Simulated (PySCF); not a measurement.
# What RPA@PBE and G₀W₀@PBE0 cost for N2H4

The system is N2H4 in a periodic box. A run at the G₀W₀@PBE0 level (6 atoms, 1×1×1 k mesh) needed 8.9 s in PySCF, on 2 threads of an Arm Neoverse N1, building on an earlier run.

Cell: 6 atoms, edges of 11.000, 12.000 and 11.000 Å, angles of 90°. Single points, run with PySCF 2.14.0. Settings: Gaussian basis 6-31g* (all-electron); a 1×1×1 k mesh; no spin polarisation; integrals read from an earlier run. Each run used 2 threads of an Arm Neoverse N1.

| Method | Gap (eV) | Correlation energy (eV/atom) | Wall time | Notes |
| --- | --- | --- | --- | --- |
| RPA@PBE | – | −2.295 | 10 s | 2 frozen bands; time includes a second solve with a finite-size correction |
| G₀W₀@PBE0 | 14.38 | – | 8.9 s | 2 frozen bands |

No ratio is drawn from the two times, because of a start from an earlier run. The 14.38 eV of G₀W₀@PBE0 is a quasiparticle gap; its starting point has 9.39 eV.

The G₀W₀@PBE0 run was launched with `OMP_NUM_THREADS=2 python -u run.py > log`.

Times are wall-clock times, each measured once on a shared host, where other jobs can slow it. Gaps lie between the cell's highest filled and lowest empty level on the k mesh. Results belong to these settings; their convergence is not shown here.
